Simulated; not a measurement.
# Timings for C3HFS: HF and r²SCAN

C3HFS has 6 atoms, and is taken here with a charge of +1 and with spin multiplicity 2. A run at the r²SCAN-D4/def2-SVP level (79 basis functions) finished in 23 s, on 1 thread of an Intel Xeon at 2.5 GHz (Skylake/Cascade Lake). Every run below took under a minute.

Neighbour distances: C–S 1.50 Å, C–F 1.25 Å, C–C 1.21 Å, C–H 1.06 Å. No bond of normal length joins CS and C2HF, which come within 10.17 Å. Single points, computed with an electronic-structure code. Settings: unrestricted. Each run used 1 thread of an Intel Xeon at 2.5 GHz (Skylake/Cascade Lake).
- r²SCAN-D4 (def2-SVP, 79 functions; no search from other starts): 23 s; energy −611.96489 hartree
- HF (STO-3G, 30 functions): 4.8 s; energy −603.51697 hartree

No cost ratio is given, since the runs differ in settings. ⟨S²⟩ of the unrestricted determinant reaches 1.67, against 0.75 for a pure spin state.

The r²SCAN-D4/def2-SVP run was launched with `dft run input.yaml --threads 1 --pin off --max-ram 2610MiB --events-out events.jsonl --progress --plain --runs-dir runs`.

Times are wall-clock times, each measured once on a host shared with other jobs, which makes it rough. The times of the program are those of a development build of December 2026. Unless noted, its times include a search for a lower state from other starts. Results belong to these settings; their convergence is not shown here.
